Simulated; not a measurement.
# What PBE and r²SCAN cost for PtPd3

The system is a crystal of composition PtPd3. A run at the r²SCAN level (4 atoms, 12×12×12 k mesh) needed 99 s, on 1 thread of an Intel Xeon at 2.7 GHz. Every run below took under five minutes.

Cell: 4 atoms, space group Fm-3m, edges of 4.443 Å, angles of 60°, 15.50 Å³ per atom. Single points with forces, stress, bands on a path, DOS, Bader charges and populations, computed with an electronic-structure code. Settings: a 12×12×12 k mesh; no spin polarisation. Each run used 1 thread of an Intel Xeon at 2.7 GHz.

| Method | Basis | Gap (eV) | Pressure (GPa) | Wall time | Notes |
| --- | --- | --- | --- | --- | --- |
| PBE | PAW, 420 eV | none | 0.0 | 50 s |  |
| r²SCAN | PAW, 500 eV | none | −4.8 | 99 s | also fields on a grid |

No cost ratio is given, since the runs differ in settings.

The r²SCAN run was launched with `dft run input.yaml --threads 1 --pin off --max-ram 2560MiB --backend cpu --events-out ev --progress --plain --runs-dir out`.

Times are wall-clock times, each measured once on a shared host, where other jobs can slow it. The program was a development build of December 2026, and later builds may differ in speed. The results hold for the settings shown, and need not be converged.
